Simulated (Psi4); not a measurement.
# Timings for C2H3N2: PBE, MP3 and more

C2H3N2 has 7 atoms, and is taken here with a charge of +1 and with spin multiplicity 1. A run at the MP3/aug-cc-pVDZ level (119 basis functions) needed 35 s in Psi4, on 1 thread of an Intel Xeon Platinum 8259CL (Cascade Lake).

Neighbour distances: C–N 1.22 to 1.40 Å, C–H 1.08 to 1.11 Å. Single points, run with Psi4 1.11. Settings: aug-cc-pVDZ (119 functions).
- PBE (also forces): 47 s on 1 thread of an Intel Xeon Platinum 8488C (Sapphire Rapids); energy −186.85273 hartree, HOMO–LUMO gap 1.05 eV
- HF: 7.5 s on 1 thread of an Intel Xeon Platinum 8488C (Sapphire Rapids); energy −185.96020 hartree, HOMO–LUMO gap 10.74 eV
- DSD-PBEP86 (4 frozen orbitals; density fitting for correlation): 64 s on 1 thread of an Intel Xeon Platinum 8259CL (Cascade Lake); energy −186.67312 hartree
- MP2 (4 frozen orbitals): 14 s on 1 thread of an Intel Xeon Platinum 8488C (Sapphire Rapids); energy −186.49933 hartree, correlation energy −0.53913 hartree
- MP3 (4 frozen orbitals): 35 s on 1 thread of an Intel Xeon Platinum 8259CL (Cascade Lake); energy −186.52960 hartree, correlation energy −0.56940 hartree

No ratio to PBE is drawn for DSD-PBEP86, MP2 or MP3, since the runs differ in hardware or settings.

The MP3 run was launched with `python run.py`.

Each time is the wall time of a single run on a shared host, where other jobs can slow it. The results hold for the settings shown, and need not be converged.
